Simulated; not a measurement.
Timings for C4H8ClGeN: r²SCAN, CCSD(T) and more

C4H8ClGeN (SMILES N#CCC[CH2][GeH2][Cl]) has 15 atoms, and is taken here as neutral and with spin multiplicity 1. A run at the CCSD(T)/def2-SVP level (160 basis functions) took 60 s, on 4 threads of an Arm Neoverse V1. Every run below took under five minutes.

Neighbour distances include: Ge–Cl 2.18 Å, Ge–C 1.95 Å, C–N 1.16 Å, C–C 1.46 to 1.54 Å. Single points, computed with an electronic-structure code. Each run used 4 threads of an Arm Neoverse V1.

Method   Basis                       Energy (hartree)  Correlation energy (hartree)  Wall time  Notes
MP2      def2-TZVPP (357 functions)  −2746.88133       −1.30126                      13 s       19 frozen orbitals
CCSD(T)  def2-SVP (160 functions)    −2746.08153       −1.15983                      60 s       19 frozen orbitals

No ratio is drawn from the two times, since the runs differ in settings.

Another geometry was used too. Neighbour distances include: Ge–Cl 2.10 Å, Ge–C 2.00 Å, C–N 1.14 Å, C–C 1.44 to 1.53 Å. Single point, computed with an electronic-structure code. Settings: def2-SVP (160 functions); no search from other starts. r²SCAN-D4 took 2.7 s on 4 threads of an Arm Neoverse V1. Result: energy −2748.49605 hartree.

The CCSD(T)/def2-SVP run was launched with:
    dft run input.yaml --threads 4 --pin off --max-ram 7830MiB --events-out events.jsonl --progress --plain --runs-dir runs

Each time is the wall time of a single run on a shared host, where other jobs can slow it. The times of the program are those of a development build of December 2026. Unless noted, its times include a search for a lower state from other starts. Results belong to these settings; their convergence is not shown here.
